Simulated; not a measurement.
What PBE and r²SCAN cost for TiGa15P16

The system is a supercell of composition TiGa15P16. A relaxation of the atoms at the r²SCAN level (32 atoms, 2×2×2 shifted k mesh) finished in 9.9 min, on 8 threads of an Intel Xeon at 2.5 GHz (Skylake/Cascade Lake).

Starting cell: 32 atoms, edges of 9.442 Å, angles of 109.5°, 20.25 Å³ per atom. Relaxation of the atoms, run with an electronic-structure code. Further output: populations and fields on a grid. Settings: plane waves to 500 eV with PAW; a 2×2×2 shifted k mesh; spin-polarised. r²SCAN took 9.9 min on 8 threads of an Intel Xeon at 2.5 GHz (Skylake/Cascade Lake). Result: gap 0.38 eV, net moment 1.00 μB.

Another structure of this composition, at the start: 32 atoms, edges of 9.535 Å, angles of 109.5°, 20.85 Å³ per atom. Relaxation of the atoms, computed with an electronic-structure code. Further output: populations and fields on a grid. Settings: plane waves to 420 eV with PAW; a 2×2×2 shifted k mesh; spin-polarised. PBE took 3.1 min on 8 threads of an Arm Neoverse V2. Result: no gap, net moment 1.00 μB.

The r²SCAN run was launched with:
    dft run input.yaml --threads 8 --pin off --max-ram 20480MiB --backend cpu --events-out ev --progress --plain --runs-dir out

Each time is the wall time of a single run on a shared host, where other jobs can slow it. The program was a development build of December 2026, and later builds may differ in speed. With spin, its times can include a search for a lower state. Gaps lie between the cell's highest filled and lowest empty level on the k mesh. Some runs may not have reached the lowest state. Results belong to these settings; their convergence is not shown here.
